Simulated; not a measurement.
# What PBE and PBE0 cost for Mg3Te3

Mg3Te3 has 6 atoms, and is taken here with a charge of −1 and with spin multiplicity 2. A run at the PBE0-D4/def2-TZVPD level (282 basis functions) finished in 26 s, on 4 threads of an Arm Neoverse V2.

Neighbour distances: Mg–Te 2.62 Å, Mg–Mg 3.39 to 3.40 Å. Single points, run with an electronic-structure code. Settings: def2-TZVPD (282 functions); unrestricted; no search from other starts; core potential. Each one ran with 4 threads of an Arm Neoverse V2.
- PBE-D4 (started from an earlier run): 11 s; energy −1404.27703 hartree
- r²SCAN-D4 (started from an earlier run): 26 s; energy −1404.90538 hartree
- PBE0-D4: 26 s; energy −1404.38867 hartree

No ratio to PBE-D4 is drawn for r²SCAN-D4 or PBE0-D4, because of different settings or a start from an earlier run. The highest filled level lies above zero in at least one run, where the extra charge is then held only by the finite basis.

The PBE0-D4 run was launched with `dft run in.yaml --threads 4 --pin off --events-out ev --progress --plain --max-ram 4787MiB`.

Times are wall-clock times, each measured once on a shared host, where other jobs can slow it. The times of the program are those of a development build of December 2026. Results belong to these settings; their convergence is not shown here.
